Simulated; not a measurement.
# How long does HSE06 take for B31As33?

The system is a supercell of composition B31As33 with a charge of +1 per cell. A run at the HSE06 level (64 atoms, 1×1×1 shifted k mesh) finished in 30 s, on one NVIDIA GB200 GPU and 8 threads of an Arm Neoverse V2. Every run below took under a minute.

Cell: 64 atoms, edges of 9.536 Å, angles of 90°, 13.55 Å³ per atom. Single point with forces, populations and analysis of states, run with an electronic-structure code. Settings: plane waves to 420 eV with PAW; a 1×1×1 shifted k mesh; spin-polarised; symmetry off. HSE06 took 30 s on one NVIDIA GB200 GPU and 8 threads of an Arm Neoverse V2. Result: largest force 0.242 eV/Å.

At one k point in this cell, the results of HSE06 may be off.

Starting cell: 64 atoms, edges of 9.536 Å, angles of 90°, 13.55 Å³ per atom. Its atoms' positions may differ from those above. Relaxation of the atoms, run with an electronic-structure code. Further output: populations. Settings: plane waves to 420 eV with PAW; a 1×1×1 shifted k mesh; spin-polarised; symmetry off. PBEsol took 4.9 s on one NVIDIA GB200 GPU and 8 threads of an Arm Neoverse V2. Result: gap 0.16 eV, net moment 1.00 μB.

The HSE06 run was launched with `dft run in.yaml --threads 8 --pin off --max-ram 118750MiB --runs-dir r --events-out ev --progress --plain --backend cuda --devices 0, --max-vram 170GiB`.

Times are wall-clock times, each measured once on a shared host, where other jobs can slow it. Other jobs may have used the GPU too. The program was a development build of December 2026, and later builds may differ in speed. With spin, its times can include a search for a lower state. Gaps lie between the cell's highest filled and lowest empty level on the k mesh. The results hold for the settings shown, and need not be converged.
